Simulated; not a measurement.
# Timings for CoH12O6: PBE, RPA@PBE and more

CoH12O6 has 19 atoms, and is taken here with a charge of +2 and with spin multiplicity 4, which need not be its ground state. A run at the RPA@PBE/def2-TZVP level (303 basis functions) took 13 s, on 4 threads of an Intel Xeon 6975P-C (Granite Rapids), building on an earlier run. Every run below took under a minute.

Neighbour distances: Co–O 2.08 to 2.09 Å, O–H 0.97 Å. Single points, run with an electronic-structure code. Settings: def2-TZVP (303 functions); unrestricted; no search from other starts; started from an earlier run. Each run used 4 threads of an Intel Xeon 6975P-C (Granite Rapids).

| Method | Energy (hartree) | Correlation energy (hartree) | Wall time | Notes |
| --- | --- | --- | --- | --- |
| PBE-D4 | −1840.37532 | – | 4.7 s |  |
| B97M-V | −1840.66973 | – | 35 s |  |
| r²SCAN-D4 | −1840.87950 | – | 19 s |  |
| PBE0-D4 | −1840.40625 | – | 24 s | also forces |
| B2PLYP | −1840.59231 | – | 50 s | 11 frozen orbitals; also forces |
| MP2 | −1839.38768 | −1.96751 | 12 s | 11 frozen orbitals |
| RPA@PBE | −1840.26690 | −2.98934 | 13 s | 11 frozen orbitals |

No ratio to PBE-D4 is drawn for the higher levels, because of different settings or a start from an earlier run.

The RPA@PBE run was launched with `dft run in.yaml --threads 4 --pin off --events-out ev --progress --plain --max-ram 9574MiB`.

Times are wall-clock times, each measured once on a host shared with other jobs, which makes it rough. The times of the program are those of a development build of December 2026. Results belong to these settings; their convergence is not shown here.
